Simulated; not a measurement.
# Timings for Tl2H3: PBE, CCSD(T) and more

Tl2H3 has 5 atoms, and is taken here with a charge of −1 and with spin multiplicity 5, which need not be its ground state. A run at the CCSD(T)/def2-TZVPPD level (163 basis functions) finished in 8.4 min, on 4 threads of an Arm Neoverse V1, building on an earlier run. Every run below took under ten minutes.

Neighbour distances: Tl–Tl 3.34 Å, Tl–H 1.83 to 1.84 Å. No bond of normal length joins Tl2H2 and H, which come within 3.42 Å. Single points, run with an electronic-structure code. Settings: unrestricted; no search from other starts; core potential; started from an earlier run. Each run used 4 threads of an Arm Neoverse V1.

| Method | Basis | Energy (hartree) | Correlation energy (hartree) | Wall time | Notes |
| --- | --- | --- | --- | --- | --- |
| PBE-D4 | def2-TZVPD (139 functions) | −346.76291 | – | 2.9 s |  |
| revPBE-D4 | def2-TZVPD (139 functions) | −346.87348 | – | 2.7 s |  |
| B97M-V | def2-TZVPD (139 functions) | −346.67973 | – | 12 s |  |
| r²SCAN-D4 | def2-TZVPD (139 functions) | −346.85461 | – | 6.5 s |  |
| LC-ωPBE | def2-TZVPD (139 functions) | −346.73961 | – | 6.5 s |  |
| PBE0-D4 | def2-TZVPD (139 functions) | −346.68994 | – | 6.5 s |  |
| r²SCANh-D4 | def2-TZVPD (139 functions) | −346.80662 | – | 13 s |  |
| MP2 | def2-TZVPD (139 functions) | −345.37921 | −0.74115 | 2.8 s | 8 frozen orbitals |
| RPA@PBE | def2-TZVPD (139 functions) | −345.59784 | −1.00603 | 5.5 s | 8 frozen orbitals |
| CCSD(T) | def2-TZVPPD (163 functions) | −345.36902 | −0.73063 | 8.4 min | 8 frozen orbitals |

No ratio to PBE-D4/def2-TZVPD is drawn for the higher levels, because of different settings or a start from an earlier run. The highest filled level lies above zero in at least one run, where the extra charge is then held only by the finite basis.

The CCSD(T)/def2-TZVPPD run was launched with `dft run in.yaml --threads 4 --pin off --events-out ev --progress --plain --max-ram 3916MiB`.

Each time is the wall time of a single run on a shared host, where other jobs can slow it. The program was a development build of December 2026, and later builds may differ in speed. The results hold for the settings shown, and need not be converged.
